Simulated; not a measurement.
C6H9NS: results and run times by method

C6H9NS (SMILES C#CC(N)CC(=C)S) has 17 atoms, and is taken here as neutral and with spin multiplicity 1. A run at the CCSD(T)/def2-SVP level (161 basis functions) finished in 29 s, on 2 threads of an Intel Xeon 6975P-C (Granite Rapids). Every run below took under a minute.

Neighbour distances include: C–S 1.78 Å, C–N 1.46 Å, C–C 1.23 to 1.55 Å, S–H 1.36 Å. Single points, computed with an electronic-structure code. Hardware for each run: 2 threads of an Intel Xeon 6975P-C (Granite Rapids).

Method   Basis                       Energy (hartree)  Correlation energy (hartree)  Wall time  Notes
MP2      def2-TZVPP (385 functions)  −685.80731        −1.36565                      18 s       12 frozen orbitals
CCSD(T)  def2-SVP (161 functions)    −685.20912        −1.22549                      29 s       12 frozen orbitals

No ratio is drawn from the two times, since the runs differ in settings.

Another geometry was used too. Neighbour distances include: C–S 1.78 Å, C–N 1.46 Å, C–C 1.20 to 1.55 Å, S–H 1.33 Å. Single point, computed with an electronic-structure code. Settings: def2-SVP (161 functions); no search from other starts. r²SCAN-D4 took 2.1 s on 2 threads of an Intel Xeon 6975P-C (Granite Rapids). Result: energy −686.35827 hartree, HOMO–LUMO gap 4.76 eV.

The CCSD(T)/def2-SVP run was launched with:
    dft run input.yaml --threads 2 --pin off --max-ram 5220MiB --events-out events.jsonl --progress --plain --runs-dir runs

Each time is the wall time of a single run on a shared host, where other jobs can slow it. The program was a development build of December 2026, and later builds may differ in speed. Unless noted, its times include a search for a lower state from other starts. The results hold for the settings shown, and need not be converged.
